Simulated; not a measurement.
Timings for C2H5BSi: PBE, CCSD(T) and more

C2H5BSi has 9 atoms, and is taken here as neutral and with spin multiplicity 1. A run at the CCSD(T)/def2-TZVPP level (205 basis functions) took 96 s, on 2 threads of an Arm Neoverse N1. Every run below took under five minutes.

Neighbour distances include: Si–C 1.75 Å, B–Si 2.14 Å, B–C 1.45 to 1.56 Å, Si–H 1.72 Å. Single points, computed with an electronic-structure code. Settings: def2-TZVPP (205 functions). Hardware for each run: 2 threads of an Arm Neoverse N1.

Method     Energy (hartree)  Correlation energy (hartree)  HOMO–LUMO gap (eV)  Wall time  Notes
PBE-D4     −393.27121        –                             –                   4.0 s
r²SCAN-D4  −393.47133        –                             –                   9.0 s
B3LYP-D4   −393.60523        –                             –                   5.0 s
PBE0-D4    −393.31415        –                             5.50                5.5 s
ωB97M-V    −393.49217        –                             –                   17 s
CCSD(T)    −392.86922        −0.61096                      –                   96 s       8 frozen orbitals

At the same numerical settings on the same kind of machine, r²SCAN-D4 took about 2.2 times as long as PBE-D4, ωB97M-V about 4.1 times and CCSD(T) about 24 times.

The CCSD(T) run was launched with:
    dft run in.yaml --threads 2 --pin off --events-out ev --progress --plain --max-ram 4352MiB

Times are wall-clock times, each measured once on a shared host, where other jobs can slow it. The times of the program are those of a development build of December 2026. Unless noted, its times include a search for a lower state from other starts. The results hold for the settings shown, and need not be converged.
